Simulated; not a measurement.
# LiSi2H4F at 2 levels of theory: results, times and hardware

LiSi2H4F (SMILES F[SiH2][Li-][SiH2+]) has 8 atoms, and is taken here as neutral and with spin multiplicity 1. A run at the r²SCAN-D4/def2-SVP level (79 basis functions) needed 5.7 s, on 1 thread of an Intel Xeon at 2.5 GHz (Skylake/Cascade Lake). Every run below took under ten seconds.

Neighbour distances: Si–F 1.71 Å, Li–Si 2.44 to 2.56 Å, Si–H 1.48 Å. Single points, run with an electronic-structure code. Hardware for each run: 1 thread of an Intel Xeon at 2.5 GHz (Skylake/Cascade Lake).

| Method | Basis | Energy (hartree) | Wall time | Notes |
| --- | --- | --- | --- | --- |
| r²SCAN-D4 | def2-SVP (79 functions) | −688.33064 | 5.7 s | no search from other starts |
| HF | STO-3G (32 functions) | −678.87660 | 0.67 s |  |

No cost ratio is given, since the runs differ in settings.

The r²SCAN-D4/def2-SVP run was launched with `dft run input.yaml --threads 1 --pin off --max-ram 2610MiB --events-out events.jsonl --progress --plain --runs-dir runs`.

Each time is the wall time of a single run on a host shared with other jobs, which makes it rough. The program was a development build of December 2026, and later builds may differ in speed. Unless noted, its times include a search for a lower state from other starts. Results belong to these settings; their convergence is not shown here.
